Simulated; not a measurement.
Timings for CH3CuNPS: PBE, CCSD(T) and more

CH3CuNPS has 8 atoms, and is taken here as neutral and with spin multiplicity 1. A run at the CCSD(T)/def2-TZVP level (199 basis functions) needed 62 s, on 4 threads of an Arm Neoverse V2, building on an earlier run.

Neighbour distances include: Cu–P 2.15 Å, Cu–N 1.80 Å, C–S 1.60 Å, C–N 1.20 Å. Single points, computed with an electronic-structure code. Settings: def2-TZVP (199 functions); no search from other starts; started from an earlier run. Each run used 4 threads of an Arm Neoverse V2.

Method     Energy (hartree)  Correlation energy (hartree)  HOMO–LUMO gap (eV)  Wall time  Notes
LDA        −2468.65746       –                             2.85                1.1 s
PBE-D4     −2474.17324       –                             2.83                1.8 s
r²SCAN-D4  −2474.73120       –                             3.22                3.9 s
HF         −2471.35226       –                             9.58                1.9 s
BHLYP-D4   −2474.71407       –                             6.36                3.2 s
PBE0-D4    −2474.21864       –                             4.60                3.1 s
ωB97M-V    −2474.66628       –                             8.44                8.5 s
PBE-QIDH   −2473.73723       –                             –                   4.4 s      21 frozen orbitals
RPA@PBE    −2472.89752       −1.64944                      –                   3.8 s      21 frozen orbitals
CCSD(T)    −2472.50166       −1.14939                      –                   62 s       21 frozen orbitals

No ratio to PBE-D4 is drawn for the higher levels, because of a start from an earlier run.

The CCSD(T) run was launched with:
    dft run in.yaml --threads 4 --pin off --events-out ev --progress --plain --max-ram 3916MiB

Times are wall-clock times, each measured once on a host shared with other jobs, which makes it rough. The times of the program are those of a development build of December 2026. Results belong to these settings; their convergence is not shown here.
